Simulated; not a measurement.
The cost of calculations on Ge2S4

Ge2S4 has 6 atoms, and is taken here as neutral and with spin multiplicity 1. A run at the CCSD(T)/def2-SVP level (136 basis functions) finished in 13 s, on 4 threads of an Arm Neoverse V2, building on an earlier run. Every run below took under a minute.

Neighbour distances: Ge–S 2.04 to 2.27 Å, S–S 2.09 Å. Single points, run with an electronic-structure code. Settings: no search from other starts; started from an earlier run. Each one ran with 4 threads of an Arm Neoverse V2.

Method     Basis                      Energy (hartree)  Correlation energy (hartree)  HOMO–LUMO gap (eV)  Dipole (D)  Wall time  Notes
BLYP-D4    def2-TZVP (244 functions)  −5747.13645       –                             2.32                –           2.7 s
PBE-D4     def2-TZVP (244 functions)  −5745.70409       –                             2.38                3.65        3.3 s      also forces
r²SCAN-D4  def2-TZVP (244 functions)  −5746.85925       –                             2.64                –           7.0 s
BHLYP-D4   def2-TZVP (244 functions)  −5746.93698       –                             5.70                –           7.0 s
PBE0-D4    def2-TZVP (244 functions)  −5745.91351       –                             4.05                –           6.5 s
B2PLYP     def2-TZVP (244 functions)  −5745.73412       –                             –                   –           8.5 s      38 frozen orbitals
MP2        def2-TZVP (244 functions)  −5742.16532       −1.13292                      –                   –           6.0 s      38 frozen orbitals
CCSD(T)    def2-SVP (136 functions)   −5740.93891       −0.99571                      –                   –           13 s       38 frozen orbitals

No ratio to PBE-D4/def2-TZVP is drawn for the higher levels, since the runs differ in settings.

The CCSD(T)/def2-SVP run was launched with:
    dft run in.yaml --threads 4 --pin off --events-out ev --progress --plain --max-ram 4787MiB

Each time is the wall time of a single run on a host shared with other jobs, which makes it rough. The times of the program are those of a development build of December 2026. The results hold for the settings shown, and need not be converged.
